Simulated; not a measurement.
# What PBE and HSE06 cost for Mg4Se3S

The system is a crystal of composition Mg4Se3S. A run at the HSE06 level (8 atoms, 4×2×2 k mesh) finished in 82 s, on 4 threads of an Arm Neoverse V2. Every run below took under five minutes.

Cell: 8 atoms, space group Amm2, edges of 4.154, 7.195 and 7.195 Å, angles of 70.6°, 90° and 90°, 25.35 Å³ per atom. Single points with forces, stress and bands on a path, run with an electronic-structure code. Settings: no spin polarisation. Each run used 4 threads of an Arm Neoverse V2.
- PBE (plane waves to 420 eV with PAW; 6×4×4 mesh; also fields on a grid): 20 s; gap 2.68 eV, pressure 1.1 GPa, largest force 0.033 eV/Å
- r²SCAN (plane waves to 500 eV with PAW; 6×4×4 mesh; also fields on a grid): 18 s; gap 3.34 eV, pressure 0.0 GPa, largest force 0.000 eV/Å
- HSE06 (plane waves to 420 eV with PAW; 4×2×2 mesh): 82 s; gap 3.66 eV, pressure 0.2 GPa, largest force 0.016 eV/Å
- PBE0 (plane waves to 420 eV with PAW; 4×2×2 mesh): 84 s; gap 4.33 eV, pressure 0.1 GPa, largest force 0.018 eV/Å

No ratio to PBE is drawn for r²SCAN, HSE06 or PBE0, since the runs differ in settings.

Starting cell: 8 atoms, space group Amm2, edges of 4.185, 7.249 and 7.249 Å, angles of 70.6°, 90° and 90°, 25.92 Å³ per atom. Relaxation of cell and atoms, run with an electronic-structure code. Settings: plane waves to 500 eV with PAW; a 6×4×4 k mesh; no spin polarisation. r²SCAN took 51 s on 4 threads of an Arm Neoverse V2. Result: relaxed volume 25.35 Å³/atom, gap 3.34 eV.

The HSE06 run was launched with `dft run input.yaml --threads 4 --pin off --max-ram 5529MiB --backend cpu --events-out ev --progress --plain --runs-dir out`.

Each time is the wall time of a single run on a shared host, where other jobs can slow it. The times of the program are those of a development build of December 2026. Gaps are read on the k mesh, which can miss the band edges. Results belong to these settings; their convergence is not shown here.
